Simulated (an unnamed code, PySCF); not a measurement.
# C8H12 at 13 levels of theory: results, times and hardware

C8H12 (SMILES C=CC1CC=CCC1) has 20 atoms, and is taken here as neutral and with spin multiplicity 1. A run at the CCSD(T)/def2-TZVPP level (416 basis functions) finished in 28 s in the unnamed code, on one NVIDIA H100 GPU and 2 threads of an AMD EPYC 7R13 (Zen 3).

Neighbour distances: C–C 1.33 to 1.53 Å, C–H 1.08 to 1.10 Å. Single points, run with the unnamed code. Each run used one NVIDIA H100 GPU and 2 threads of an AMD EPYC 7R13 (Zen 3).

| Method | Basis | Energy (hartree) | Correlation energy (hartree) | HOMO–LUMO gap (eV) | Dipole (D) | Wall time | Notes |
| --- | --- | --- | --- | --- | --- | --- | --- |
| LDA | def2-TZVPP (416 functions) | −309.22183 | – | 5.05 | – | 2.9 s |  |
| revPBE-D4 | def2-TZVPP (416 functions) | −312.11456 | – | 5.20 | – | 2.4 s |  |
| B97M-V | def2-TZVPP (416 functions) | −312.16969 | – | 5.67 | – | 6.5 s |  |
| r²SCAN-D4 | def2-TZVPP (416 functions) | −311.96316 | – | 5.59 | 0.28 | 4.5 s | also forces |
| HF | x2c-TZVPPall (416 functions) | −310.12874 | – | – | – | 12 s |  |
| HSE06-D4 | def2-TZVPP (416 functions) | −311.76407 | – | 6.53 | – | 4.9 s |  |
| PBE0-D4 | def2-TZVPP (416 functions) | −311.78448 | – | 7.32 | – | 4.7 s |  |
| r²SCAN0-D4 | def2-TZVPP (416 functions) | −311.93852 | – | 7.58 | – | 4.7 s |  |
| B2PLYP | def2-TZVPP (416 functions) | −311.85879 | – | – | – | 7.5 s | 8 frozen orbitals |
| MP2 | def2-QZVPP (816 functions) | −311.42999 | −1.40474 | – | – | 8.0 s | 8 frozen orbitals |
| RPA@PBE | def2-TZVPP (416 functions) | −312.11877 | −2.18086 | – | – | 6.0 s | 8 frozen orbitals |
| CCSD(T) | def2-TZVPP (416 functions) | −311.46159 | −1.45003 | – | – | 28 s | 8 frozen orbitals |

No ratio to LDA/def2-TZVPP is drawn for the higher levels, because of different settings or a GPU on a shared host.

Another geometry was used too. Neighbour distances: C–C 1.32 to 1.53 Å, C–H 1.08 to 1.10 Å. NMR calculations with field gradients, computed with PySCF 2.14.0 (with in-house routines). Settings: pcSseg-1 (196 functions); density fitting. Each one ran with 1 thread of an Arm Neoverse V1.

| Method | Mean C shielding (ppm) | Mean H shielding (ppm) | HOMO–LUMO gap (eV) | Notes |
| --- | --- | --- | --- | --- |
| LDA | 93.7 | 27.63 | 5.21 |  |
| PBE0 | 101.0 | 28.20 | 7.50 | also fields on a grid |

The CCSD(T)/def2-TZVPP run was launched with `dft run in.yaml --threads 2 --pin off --events-out ev --progress --plain --max-ram 32768MiB --backend cuda --devices 0, --max-vram 18GiB`.

Each time is the wall time of a single run on a host shared with other jobs, which makes it rough. Other jobs may have used the GPU too. The times of the unnamed code are those of a development build of December 2026. Unless noted, its times include a search for a lower state from other starts. The results hold for the settings shown, and need not be converged.
